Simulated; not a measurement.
# The cost of calculations on CH7O3Si

CH7O3Si (SMILES C[Si](O)(O)[OH2+]) has 12 atoms, and is taken here with a charge of +1 and with spin multiplicity 1. A run at the CCSD(T)/def2-SVP level (109 basis functions) finished in 14 s, on 2 threads of an Arm Neoverse V1. Every run below took under a minute.

Neighbour distances: Si–O 1.62 to 1.85 Å, Si–C 1.82 Å, O–H 0.97 to 0.98 Å, C–H 1.10 Å. Single points, run with an electronic-structure code. Each one ran with 2 threads of an Arm Neoverse V1.

| Method | Basis | Energy (hartree) | Correlation energy (hartree) | HOMO–LUMO gap (eV) | Wall time | Notes |
| --- | --- | --- | --- | --- | --- | --- |
| PBE0 | def2-SVPD (169 functions) | −556.68087 | – | 9.35 | 6.3 s | also forces |
| MP2 | def2-TZVPP (264 functions) | −556.53362 | −1.01421 | – | 6.9 s | 9 frozen orbitals |
| CCSD(T) | def2-SVP (109 functions) | −555.92549 | −0.85564 | – | 14 s | 9 frozen orbitals |

No ratio to PBE0/def2-SVPD is drawn for MP2/def2-TZVPP or CCSD(T)/def2-SVP, since the runs differ in settings.

Another geometry was used too. Neighbour distances: Si–O 1.60 to 1.84 Å, Si–C 1.87 Å, O–H 0.95 to 0.97 Å, C–H 1.09 Å. Single point, run with an electronic-structure code. Settings: def2-SVP (109 functions); no search from other starts. r²SCAN-D4 took 2.1 s on 2 threads of an Arm Neoverse V1. Result: energy −556.89931 hartree.

The CCSD(T)/def2-SVP run was launched with `dft run input.yaml --threads 2 --pin off --max-ram 4350MiB --events-out events.jsonl --progress --plain --runs-dir runs`.

Each time is the wall time of a single run on a shared host, where other jobs can slow it. The program was a development build of December 2026, and later builds may differ in speed. Unless noted, its times include a search for a lower state from other starts. Results belong to these settings; their convergence is not shown here.
